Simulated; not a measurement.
# The cost of calculations on ZrI3Cl

ZrI3Cl has 5 atoms, and is taken here as neutral and with spin multiplicity 3, which need not be its ground state. A run at the CCSD(T)/def2-SVP level (127 basis functions) finished in 6.5 min, on 2 threads of an Intel Xeon Platinum 8259CL (Cascade Lake).

Neighbour distances: I–I 3.22 Å, Zr–I 2.70 to 2.86 Å, Zr–Cl 2.33 Å. Single points, computed with an electronic-structure code. Settings: unrestricted; core potential. Each run used 2 threads of an Intel Xeon Platinum 8259CL (Cascade Lake).
- MP2 (def2-TZVPP, 248 functions; 17 frozen orbitals): 2.5 min; energy −1398.25665 hartree, correlation energy −1.99040 hartree
- CCSD(T) (def2-SVP, 127 functions; 17 frozen orbitals): 6.5 min; energy −1396.81801 hartree, correlation energy −0.75180 hartree

No cost ratio is given, since the runs differ in settings.

The CCSD(T)/def2-SVP run was launched with `dft run input.yaml --threads 2 --pin off --max-ram 6090MiB --events-out events.jsonl --progress --plain --runs-dir runs`.

Each time is the wall time of a single run on a shared host, where other jobs can slow it. The program was a development build of December 2026, and later builds may differ in speed. Unless noted, its times include a search for a lower state from other starts. Results belong to these settings; their convergence is not shown here.
